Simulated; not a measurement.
# The cost of calculations on Si2N2H7O2Cl

Si2N2H7O2Cl (SMILES N[SiH](O)O[SiH](N)Cl) has 14 atoms, and is taken here as neutral and with spin multiplicity 1. A run at the CCSD(T)/def2-TZVPP level (348 basis functions) took 16 s, on one NVIDIA H100 GPU and 2 threads of an AMD EPYC 7R13 (Zen 3). Every run below took under a minute.

Neighbour distances include: Si–Cl 2.06 Å, Si–O 1.61 to 1.64 Å, Si–N 1.69 to 1.70 Å, Si–H 1.48 Å. Single points, run with an electronic-structure code. Each one ran with one NVIDIA H100 GPU and 2 threads of an AMD EPYC 7R13 (Zen 3).

| Method | Basis | Energy (hartree) | Correlation energy (hartree) | HOMO–LUMO gap (eV) | Dipole (D) | Wall time | Notes |
| --- | --- | --- | --- | --- | --- | --- | --- |
| PBE-D4 | def2-TZVPP (348 functions) | −1303.01467 | – | 6.20 | 0.92 | 4.5 s | also forces |
| r²SCAN-D4 | def2-TZVPP (348 functions) | −1303.58519 | – | 7.16 | 0.92 | 7.5 s | also forces |
| PBE0-D4 | def2-TZVPP (348 functions) | −1303.11961 | – | 8.49 | – | 5.0 s |  |
| ωB97M-V | def2-TZVPP (348 functions) | −1303.65199 | – | 12.32 | 0.94 | 8.0 s | also forces |
| ωB97X-V | def2-TZVPP (348 functions) | −1303.54951 | – | 12.88 | – | 7.5 s |  |
| B2PLYP | def2-TZVPP (348 functions) | −1303.24763 | – | – | – | 7.0 s | 19 frozen orbitals |
| MP2 | def2-QZVPP (648 functions) | −1302.00845 | −1.43335 | – | – | 7.5 s | 19 frozen orbitals |
| CCSD(T) | def2-TZVPP (348 functions) | −1301.95393 | −1.42434 | – | – | 16 s | 19 frozen orbitals |

No ratio to PBE-D4/def2-TZVPP is drawn for the higher levels, because of different settings or a GPU on a shared host.

The CCSD(T)/def2-TZVPP run was launched with `dft run in.yaml --threads 2 --pin off --events-out ev --progress --plain --max-ram 32768MiB --backend cuda --devices 0, --max-vram 18GiB`.

Times are wall-clock times, each measured once on a shared host, where other jobs can slow it. Other jobs may have used the GPU too. The times of the program are those of a development build of December 2026. Unless noted, its times include a search for a lower state from other starts. The results hold for the settings shown, and need not be converged.
